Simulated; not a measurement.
# GdRuC2 at 2 levels of theory: results, times and hardware

The system is a periodic cell of composition GdRuC2. A run at the r²SCAN level (24 atoms, 4×3×3 shifted k mesh) took 21 s, on 8 threads of an AMD EPYC 9R45 (Zen 5). Every run below took under a minute.

Cell: 24 atoms, space group Cmcm, edges of 6.818, 7.333 and 7.333 Å, angles of 78.7°, 69.1° and 69.1°, 13.30 Å³ per atom. Single point with forces, stress, populations and fields on a grid, computed with an electronic-structure code. Settings: plane waves to 420 eV with PAW; a 4×3×3 shifted k mesh; spin-polarised. PBE took 36 s on 8 threads of an AMD EPYC 7R43 (Zen 3). Result: no gap, pressure 0.0 GPa, largest force 0.052 eV/Å, net moment 41.11 μB.

Another cell: 24 atoms, space group Cmcm, edges of 6.786, 7.306 and 7.306 Å, angles of 79.1°, 69.4° and 69.4°, 13.18 Å³ per atom. Single point with forces, stress, populations and fields on a grid, computed with an electronic-structure code. Settings: plane waves to 500 eV with PAW; a 4×3×3 shifted k mesh; spin-polarised. r²SCAN took 21 s on 8 threads of an AMD EPYC 9R45 (Zen 5). Result: no gap, pressure 0.0 GPa, largest force 0.069 eV/Å, net moment 40.81 μB.

The r²SCAN run was launched with `dft run input.yaml --threads 8 --pin off --max-ram 14336MiB --backend cpu --events-out ev --progress --plain --runs-dir out`.

Times are wall-clock times, each measured once on a shared host, where other jobs can slow it. The times of the program are those of a development build of December 2026. Some runs may not have reached the lowest state. The results hold for the settings shown, and need not be converged.
